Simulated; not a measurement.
# CAlFO2: results and run times by method

CAlFO2 (SMILES F[C]12[O][Al]1[O]2) has 5 atoms, and is taken here as neutral and with spin multiplicity 1. A run at the CCSD(T)/def2-TZVP level (161 basis functions) took 86 s, on 1 thread of an Arm Neoverse V1. Every run below took under five minutes.

Neighbour distances: Al–O 2.00 to 2.01 Å, Al–C 2.25 Å, C–F 1.33 Å, C–O 1.23 Å. Single points, computed with an electronic-structure code. Each one ran with 1 thread of an Arm Neoverse V1.
- r²SCAN-D4 (def2-SVP, 74 functions; no search from other starts): 2.0 s; energy −530.42374 hartree
- HF (STO-3G, 29 functions): 0.16 s; energy −522.15951 hartree

No cost ratio is given, since the runs differ in settings.

Another geometry was used too. Neighbour distances: Al–O 2.06 Å, Al–C 2.35 Å, C–F 1.32 Å, C–O 1.26 Å. Single point, computed with an electronic-structure code. Settings: def2-TZVP (161 functions). CCSD(T) (9 frozen orbitals) took 86 s on 1 thread of an Arm Neoverse V1. Result: energy −530.10093 hartree, correlation energy −0.95261 hartree.

The CCSD(T)/def2-TZVP run was launched with `dft run input.yaml --threads 1 --pin off --max-ram 2610MiB --events-out events.jsonl --progress --plain --runs-dir runs`.

Each time is the wall time of a single run on a host shared with other jobs, which makes it rough. The program was a development build of December 2026, and later builds may differ in speed. Unless noted, its times include a search for a lower state from other starts. The results hold for the settings shown, and need not be converged.
